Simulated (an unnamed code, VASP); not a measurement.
# Timings for Sr3Ti3Pt8O9: r²SCAN

The system is an interface cell of composition Sr3Ti3Pt8O9. A relaxation of the atoms and part of the cell at the r²SCAN level (23 atoms, 9×9×2 k mesh) finished in 11 min in the unnamed code, on 8 threads of an Intel Xeon 6975P-C (Granite Rapids).

Starting cell: 23 atoms, edges of 3.907, 3.907 and 21.446 Å, angles of 90°. Relaxation of the atoms and part of the cell, computed with the unnamed code. Further output: populations and fields on a grid. Settings: plane waves to 500 eV with PAW; a 9×9×2 k mesh; no spin polarisation. r²SCAN took 11 min on 8 threads of an Intel Xeon 6975P-C (Granite Rapids). Result: no gap.

Another structure of this composition: 23 atoms, edges of 3.936, 3.936 and 21.564 Å, angles of 90°. Single point with forces, stress and fields on a grid, run with VASP 6.6.1. Settings: plane waves to 520 eV with PAW (O, Pt, Sr_sv, Ti_sv); a 9×9×2 k mesh; no spin polarisation; PBE. Result: no gap, largest force 2.310 eV/Å.

The forces show that the atoms are well away from equilibrium.

The r²SCAN run was launched with `dft run input.yaml --threads 8 --pin off --max-ram 20480MiB --backend cpu --events-out ev --progress --plain --runs-dir out`.

Times are wall-clock times, each measured once on a shared host, where other jobs can slow it. The unnamed code was a development build of December 2026, and later builds may differ in speed. The results hold for the settings shown, and need not be converged.
